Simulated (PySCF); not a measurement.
# C4HFNO2S: results and run times by method

C4HFNO2S (SMILES O=C([O-])c1nc(F)cs1) has 10 atoms, and is taken here with a charge of −1 and with spin multiplicity 1. An NMR calculation at the PBE0/pcSseg-1 level (165 basis functions) took 23 s in PySCF, on 1 thread of an Arm Neoverse V1. Every run below took under five minutes.

Neighbour distances include: C–S 1.73 to 1.74 Å, C–F 1.35 Å, C–O 1.22 to 1.24 Å, C–N 1.29 to 1.34 Å. NMR calculations with field gradients, run with PySCF 2.14.0 (with in-house routines). Settings: density fitting. Hardware for each run: 1 thread of an Arm Neoverse V1.

| Method | Basis | Mean C shielding (ppm) | Mean H shielding (ppm) | HOMO–LUMO gap (eV) | Wall time | Notes |
| --- | --- | --- | --- | --- | --- | --- |
| KT2 | ANO-RCC-VDZP (135 functions) | 48.6 | 26.02 | 3.01 | 1.9 min | also a triplet excitation |
| OLYP | 6-31G (87 functions) | 58.0 | 27.83 | 2.48 | 19 s | also a triplet excitation |
| PBE0 | pcSseg-1 (165 functions) | 30.9 | 26.20 | 5.04 | 23 s |  |

No ratio to KT2/ANO-RCC-VDZP is drawn for PBE0/pcSseg-1, since the runs differ in settings.

Times are wall-clock times, each measured once on a shared host, where other jobs can slow it. Results belong to these settings; their convergence is not shown here.
